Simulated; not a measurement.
# What PBE and HSE06 cost for Si11O24

The system is a supercell of composition Si11O24 with a charge of −2 per cell. A run at the HSE06 level (35 atoms, 1×1×1 shifted k mesh) took 25 s, on one NVIDIA H100 GPU and 2 threads of an AMD EPYC 7R13 (Zen 3), building on an earlier run. Every run below took under a minute.

Cell: 35 atoms, edges of 7.454, 7.454 and 10.042 Å, angles of 70.3°, 70.3° and 71.4°, 13.75 Å³ per atom. Single points with forces, computed with an electronic-structure code. Settings: a 1×1×1 shifted k mesh; no spin polarisation. Each one ran with one NVIDIA H100 GPU and 2 threads of an AMD EPYC 7R13 (Zen 3).

| Method | Basis | Gap (eV) | Largest force (eV/Å) | Wall time | Notes |
| --- | --- | --- | --- | --- | --- |
| PBE | PAW (an earlier set), 420 eV | 0.03 | 0.027 | 9.2 s | started from an earlier run; also populations and analysis of states |
| r²SCAN | PAW (an earlier set), 500 eV | 0.04 | 0.554 | 11 s |  |
| HSE06 | PAW (an earlier set), 420 eV | 0.66 | 0.674 | 25 s | started from an earlier run; also populations and analysis of states |

No ratio to PBE is drawn for r²SCAN or HSE06, because of different settings or a start from an earlier run. From PBE to HSE06 the gap goes from 0.03 to 0.66 eV. At one k point in this cell, the results of HSE06 may be off.

Times are wall-clock times, each measured once on a shared host, where other jobs can slow it. Other jobs may have used the GPU too. The times of the program are those of a development build of December 2026. Gaps lie between the cell's highest filled and lowest empty level on the k mesh. The 1×1×1 mesh is coarse, and a denser one would cost more. The results hold for the settings shown, and need not be converged.
